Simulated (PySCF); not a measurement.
# C9H10OSi at 2 levels of theory: results, times and hardware

C9H10OSi (SMILES [SiH3]Cc1occ2ccccc12) has 21 atoms, and is taken here as neutral and with spin multiplicity 1. An NMR calculation at the PBE0/pcSseg-1 level (244 basis functions) needed 34 s in PySCF, on 2 threads of an Intel Xeon Platinum 8375C (Ice Lake). Every run below took under five minutes.

Neighbour distances include: Si–C 1.90 Å, C–O 1.35 Å, C–C 1.37 to 1.48 Å, Si–H 1.49 to 1.50 Å. NMR calculations, run with PySCF 2.14.0 (with in-house routines). Settings: density fitting. Hardware for each run: 2 threads of an Intel Xeon Platinum 8375C (Ice Lake).

| Method | Basis | Mean C shielding (ppm) | Mean H shielding (ppm) | HOMO–LUMO gap (eV) | Wall time | Notes |
| --- | --- | --- | --- | --- | --- | --- |
| PBE0 | pcSseg-1 (244 functions) | 67.6 | 25.86 | 4.25 | 34 s | also field gradients and a triplet excitation |
| ωB97X-D | pcSseg-2 (543 functions) | 62.1 | 25.89 | 7.48 | 2.5 min |  |

No cost ratio is given, since the runs differ in settings.

Times are wall-clock times, each measured once on a host shared with other jobs, which makes it rough. The results hold for the settings shown, and need not be converged.
